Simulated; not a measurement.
# W2Co2 at 6 levels of theory: results, times and hardware

W2Co2 has 4 atoms, and is taken here as neutral and with spin multiplicity 1. A run at the RPA@PBE/def2-TZVP level (170 basis functions) needed 36 s, on 4 threads of an Arm Neoverse V1, building on an earlier run. Every run below took under five minutes.

Neighbour distances: W–W 2.22 Å, W–Co 2.15 to 3.06 Å, Co–Co 2.12 Å. Single points, computed with an electronic-structure code. Settings: core potential. Hardware for each run: 4 threads of an Arm Neoverse V1.

| Method | Basis | Energy (hartree) | Correlation energy (hartree) | HOMO–LUMO gap (eV) | Dipole (D) | Wall time | Notes |
| --- | --- | --- | --- | --- | --- | --- | --- |
| PBE-D4 | def2-TZVP (170 functions) | −2899.28314 | – | 0.19 | – | 3.3 s | no search from other starts; started from an earlier run |
| r²SCAN-D4 | def2-TZVP (170 functions) | −2899.60642 | – | 0.38 | – | 7.0 s | no search from other starts; started from an earlier run |
| PBE0 | def2-SVPD (138 functions) | −2898.56008 | – | – | 0.10 | 13 s | also forces |
| ωB97X-V | def2-TZVP (170 functions) | −2898.98836 | – | 5.42 | – | 64 s | no search from other starts; started from an earlier run |
| B2PLYP | def2-TZVP (170 functions) | −2898.83209 | – | – | – | 70 s | 10 frozen orbitals; no search from other starts; started from an earlier run |
| RPA@PBE | def2-TZVP (170 functions) | −2897.67800 | −3.27095 | – | – | 36 s | 10 frozen orbitals; no search from other starts; started from an earlier run |

No ratio to PBE-D4/def2-TZVP is drawn for the higher levels, because of different settings or a start from an earlier run.

The RPA@PBE/def2-TZVP run was launched with `dft run in.yaml --threads 4 --pin off --events-out ev --progress --plain --max-ram 4787MiB`.

Times are wall-clock times, each measured once on a host shared with other jobs, which makes it rough. The program was a development build of December 2026, and later builds may differ in speed. Unless noted, its times include a search for a lower state from other starts. Results belong to these settings; their convergence is not shown here.
